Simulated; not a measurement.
AlHF3 at 2 levels of theory: results, times and hardware

AlHF3 has 5 atoms, and is taken here as neutral and with spin multiplicity 2. A geometry optimisation at the B3LYP-D4/def2-SVP level (65 basis functions) finished in 53 s, on 1 thread of an Arm Neoverse N1. Every run below took under a minute.

Neighbour distances at the start: Al–F 1.64 to 1.67 Å. No bond of normal length joins AlF3 and H, which come within 2.13 Å. Geometry optimisation, run with an electronic-structure code. Settings: def2-SVP (65 functions); unrestricted. B3LYP-D4 took 53 s on 1 thread of an Arm Neoverse N1. Result: energy −542.38217 hartree, dipole 0.06 D.

Neighbour distances at the start: Al–F 1.63 to 1.66 Å. No bond of normal length joins AlF3 and H, which come within 2.13 Å. Geometry optimisation, run with an electronic-structure code. Settings: def2-SVP (65 functions); unrestricted. HF took 9.9 s on 1 thread of an Arm Neoverse V1. Result: energy −540.63842 hartree.

The B3LYP-D4 run was launched with:
    dft run input.yaml --threads 1 --pin off --max-ram 2048MiB --backend cpu --events-out ev --progress --plain --runs-dir out

Each time is the wall time of a single run on a shared host, where other jobs can slow it. The program was a development build of December 2026, and later builds may differ in speed. Unless noted, its times include a search for a lower state from other starts. Results belong to these settings; their convergence is not shown here.
